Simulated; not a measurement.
# How long does CCSD(T) take for Hf2N4H12O4?

Hf2N4H12O4 has 22 atoms, and is taken here as neutral and with spin multiplicity 1. A run at the CCSD(T)/def2-TZVP level (392 basis functions) took 30 s, on one NVIDIA H100 GPU and 4 threads of an AMD EPYC 7R13 (Zen 3). Every run below took under a minute.

Neighbour distances include: Hf–Hf 3.45 Å, Hf–O 1.94 to 2.14 Å, Hf–N 2.03 to 2.38 Å, Hf–H 2.23 Å. The geometry comes from a search for a transition state. Single points, run with an electronic-structure code. Settings: core potential. Hardware for each run: one NVIDIA H100 GPU and 4 threads of an AMD EPYC 7R13 (Zen 3).

| Method | Basis | Energy (hartree) | Dipole (D) | Wall time | Notes |
| --- | --- | --- | --- | --- | --- |
| LDA | def2-TZVPP | −619.69904 | 1.54 | 3.8 s | also forces |
| PBE-D4 | def2-TZVPP | −623.36185 | 1.54 | 4.2 s | also forces |
| B97M-V | def2-TZVPP | −623.77600 | 1.55 | 5.5 s | also forces |
| r²SCAN-D4 | def2-TZVPP | −623.68478 | 1.57 | 5.2 s | also forces |
| B3LYP-D4 | def2-TZVPP | −623.96306 | 1.57 | 5.4 s | also forces |
| PBE0-D4 | def2-TZVPP | −623.29718 | 1.59 | 4.3 s | also forces |
| ωB97M-V | def2-TZVPP | −623.56188 | 1.55 | 6.0 s | also forces |
| PBE-QIDH | def2-TZVPP | −623.06793 | – | 5.5 s |  |
| MP2 | def2-TZVPP | −622.43874 | – | 3.4 s |  |
| CCSD(T) | def2-TZVP (392 functions) | −622.42412 | – | 30 s |  |

No ratio to PBE-D4/def2-TZVPP is drawn for the higher levels, because of different settings or a GPU on a shared host.

Times are wall-clock times, each measured once on a host shared with other jobs, which makes it rough. Other jobs may have used the GPU too. The times of the program are those of a development build of December 2026. Unless noted, its times include a search for a lower state from other starts. Results belong to these settings; their convergence is not shown here.
